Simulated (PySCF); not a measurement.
# The cost of calculations on TbH2O

TbH2O has 4 atoms, and is taken here with a charge of +3 and with spin multiplicity 1. A run at the r²SCAN level (57 basis functions) took 2.1 s in PySCF, on 2 threads of an Intel Xeon Platinum 8488C (Sapphire Rapids), building on an earlier run. Every run below took under ten seconds.

Neighbour distances: Tb–O 2.19 Å, O–H 1.00 Å. Single points with forces, computed with PySCF 2.14.0. Settings: Tb lcecp-1-SVP with ECP54, O def2-SVP, H def2-SVP (57 functions); density fitting; 8 f electrons in the core, outside the multiplicity; started from an earlier run. Hardware for each run: 2 threads of an Intel Xeon Platinum 8488C (Sapphire Rapids).

| Method | Energy (hartree) | HOMO–LUMO gap (eV) | Wall time |
| --- | --- | --- | --- |
| BLYP | −111.47398 | 4.67 | 1.6 s |
| r²SCAN | −111.49660 | 5.80 | 2.1 s |

No ratio is drawn from the two times, because of a start from an earlier run.

The r²SCAN run was launched with `OMP_NUM_THREADS=2 python run.py`.

Each time is the wall time of a single run on a shared host, where other jobs can slow it. The results hold for the settings shown, and need not be converged.
